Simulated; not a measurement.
# Co at 3 levels of theory: results, times and hardware

The system is a periodic cell of composition Co. A run at the r²SCAN level (36 atoms, 2×2×2 k mesh) took 2.0 min, on one NVIDIA H100 GPU and 2 threads of an AMD EPYC 7R13 (Zen 3). Every run below took under five minutes.

Cell: 36 atoms, space group P6_3/mmc, edges of 7.477, 7.477 and 8.065 Å, angles of 90°, 90° and 120°, 10.85 Å³ per atom. Single points with forces and stress, computed with an electronic-structure code. Settings: a 2×2×2 k mesh; spin-polarised. Each one ran with one NVIDIA H100 GPU and 2 threads of an AMD EPYC 7R13 (Zen 3).
- LDA (plane waves to 420 eV with PAW (an earlier set)): 15 s; no gap, pressure −19.0 GPa, largest force 0.000 eV/Å, net moment 55.55 μB
- PBE (plane waves to 420 eV with PAW (an earlier set)): 14 s; no gap, pressure −0.3 GPa, largest force 0.000 eV/Å, net moment 57.62 μB
- r²SCAN (plane waves to 500 eV with PAW (an earlier set)): 2.0 min; no gap, pressure −6.3 GPa, largest force 0.412 eV/Å, net moment 60.40 μB

No ratio to PBE is drawn for r²SCAN, since the runs differ in settings.

Each time is the wall time of a single run on a host shared with other jobs, which makes it rough. Other jobs may have used the GPU too. The program was a development build of December 2026, and later builds may differ in speed. With spin, its times can include a search for a lower state. The 2×2×2 mesh is coarse, and a denser one would cost more. Some runs may not have reached the lowest state. The results hold for the settings shown, and need not be converged.
